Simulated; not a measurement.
# What r²SCAN and CCSD(T) cost for C5H2FNO

C5H2FNO (SMILES N#Cc1cocc1F) has 10 atoms, and is taken here as neutral and with spin multiplicity 1. A run at the CCSD(T)/def2-SVP level (122 basis functions) finished in 20 s, on 2 threads of an Intel Xeon Platinum 8488C (Sapphire Rapids).

Neighbour distances include: C–F 1.32 Å, C–O 1.34 to 1.36 Å, C–N 1.16 Å, C–C 1.36 to 1.44 Å. Single points, run with an electronic-structure code. Hardware for each run: 2 threads of an Intel Xeon Platinum 8488C (Sapphire Rapids).

| Method | Basis | Energy (hartree) | Correlation energy (hartree) | Wall time | Notes |
| --- | --- | --- | --- | --- | --- |
| MP2 | def2-TZVPP (276 functions) | −420.78605 | −1.42645 | 9.3 s | 8 frozen orbitals |
| CCSD(T) | def2-SVP (122 functions) | −420.08477 | −1.21785 | 20 s | 8 frozen orbitals |

No cost ratio is given, since the runs differ in settings.

Another geometry was used too. Neighbour distances include: C–F 1.33 Å, C–O 1.33 to 1.34 Å, C–N 1.14 Å, C–C 1.36 to 1.43 Å. Single point, run with an electronic-structure code. Settings: def2-SVP (122 functions); no search from other starts. r²SCAN-D4 took 1.6 s on 2 threads of an Intel Xeon Platinum 8488C (Sapphire Rapids). Result: energy −420.95702 hartree.

The CCSD(T)/def2-SVP run was launched with `dft run input.yaml --threads 2 --pin off --max-ram 4350MiB --events-out events.jsonl --progress --plain --runs-dir runs`.

Each time is the wall time of a single run on a host shared with other jobs, which makes it rough. The times of the program are those of a development build of December 2026. Unless noted, its times include a search for a lower state from other starts. Results belong to these settings; their convergence is not shown here.
